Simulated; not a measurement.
How long does CCSD(T) take for GaSi2H3?

GaSi2H3 (SMILES [SiH2]=[SiH][Ga]) has 6 atoms, and is taken here as neutral and with spin multiplicity 1. A run at the CCSD(T)/def2-TZVP level (140 basis functions) needed 57 s, on 1 thread of an AMD EPYC (Zen 3). Every run below took under a minute.

Neighbour distances: Ga–Si 2.56 Å, Si–Si 2.19 Å, Si–H 1.49 to 1.51 Å. Single points, computed with an electronic-structure code. Hardware for each run: 1 thread of an AMD EPYC (Zen 3).

Method   Basis                       Energy (hartree)  Correlation energy (hartree)  HOMO–LUMO gap (eV)  Dipole (D)  Wall time  Notes
PBE0     def2-TZVPD (167 functions)  −2505.09940       –                             3.23                1.40        20 s       also forces
CCSD(T)  def2-TZVP (140 functions)   −2503.29461       −0.48957                      –                   –           57 s       19 frozen orbitals

No cost ratio is given, since the runs differ in settings.

Another geometry was used too. Neighbour distances: Ga–Si 2.50 Å, Si–Si 2.23 Å, Si–H 1.47 to 1.52 Å. Single point, run with an electronic-structure code. Settings: def2-SVP (83 functions); no search from other starts. r²SCAN-D4 took 5.1 s on 1 thread of an AMD EPYC (Zen 3). Result: energy −2505.08705 hartree, HOMO–LUMO gap 2.67 eV.

The CCSD(T)/def2-TZVP run was launched with:
    dft run input.yaml --threads 1 --pin off --max-ram 2610MiB --events-out events.jsonl --progress --plain --runs-dir runs

Times are wall-clock times, each measured once on a shared host, where other jobs can slow it. The times of the program are those of a development build of December 2026. Unless noted, its times include a search for a lower state from other starts. The results hold for the settings shown, and need not be converged.
